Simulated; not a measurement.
# How long does HSE06 take for In32As31O?

The system is a supercell of composition In32As31O with a charge of −1 per cell. A run at the HSE06 level (64 atoms, 1×1×1 shifted k mesh) took 81 s, on one NVIDIA GB300 GPU and 8 threads of an Arm Neoverse V2.

Cell: 64 atoms, edges of 12.175 Å, angles of 90°, 28.20 Å³ per atom. Single point with forces, populations and analysis of states, run with an electronic-structure code. Settings: plane waves to 420 eV with PAW; a 1×1×1 shifted k mesh; no spin polarisation; symmetry off. HSE06 took 81 s on one NVIDIA GB300 GPU and 8 threads of an Arm Neoverse V2. Result: gap 0.92 eV, largest force 0.079 eV/Å.

At one k point in this cell, the results of HSE06 may be off.

Starting cell: 64 atoms, edges of 12.175 Å, angles of 90°, 28.20 Å³ per atom. Its atoms' positions may differ from those above. Relaxation of the atoms, run with an electronic-structure code. Further output: populations. Settings: plane waves to 420 eV with PAW; a 1×1×1 shifted k mesh; no spin polarisation; symmetry off. PBEsol took 12 s on one NVIDIA GB300 GPU and 8 threads of an Arm Neoverse V2. Result: gap 0.57 eV.

The HSE06 run was launched with `dft run in.yaml --threads 8 --pin off --max-ram 118750MiB --runs-dir r --events-out ev --progress --plain --backend cuda --devices 0,`.

Each time is the wall time of a single run on a shared host, where other jobs can slow it. Other jobs may have used the GPU too. The times of the program are those of a development build of December 2026. Gaps lie between the cell's highest filled and lowest empty level on the k mesh. Results belong to these settings; their convergence is not shown here.
